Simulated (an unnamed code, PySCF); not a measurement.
# How long does PBE0 take for C5H3ClO2?

C5H3ClO2 (SMILES O=c1ccocc1Cl) has 11 atoms, and is taken here as neutral and with spin multiplicity 1. A TDDFT calculation at the PBE0/def2-SVPD level (197 basis functions) took 17 s in PySCF, on 1 thread of an AMD EPYC 9R14 (Zen 4).

Neighbour distances: C–Cl 1.71 Å, C–O 1.21 to 1.34 Å, C–C 1.34 to 1.48 Å, C–H 1.08 Å. Single points, run with the unnamed code. Each one ran with 4 threads of an Arm Neoverse V1.
- r²SCAN-D4 (def2-SVP, 131 functions; no search from other starts): energy −802.34190 hartree
- HF (STO-3G, 47 functions): energy −790.96244 hartree

Neighbour distances: C–Cl 1.71 Å, C–O 1.21 to 1.34 Å, C–C 1.34 to 1.48 Å, C–H 1.08 Å. TDDFT calculation with polarisability, run with PySCF 2.14.0 (with in-house routines). Settings: def2-SVPD (197 functions); density fitting. PBE0 (6 singlets and 2 triplets) took 17 s on 1 thread of an AMD EPYC 9R14 (Zen 4). Result: lowest singlet excitation 4.12 eV, HOMO–LUMO gap 5.93 eV.

The r²SCAN-D4/def2-SVP run was launched with `dft run input.yaml --threads 4 --pin off --max-ram 7830MiB --events-out events.jsonl --progress --plain --runs-dir runs`.

Times are wall-clock times, each measured once on a shared host, where other jobs can slow it. The unnamed code was a development build of December 2026. The results hold for the settings shown, and need not be converged.
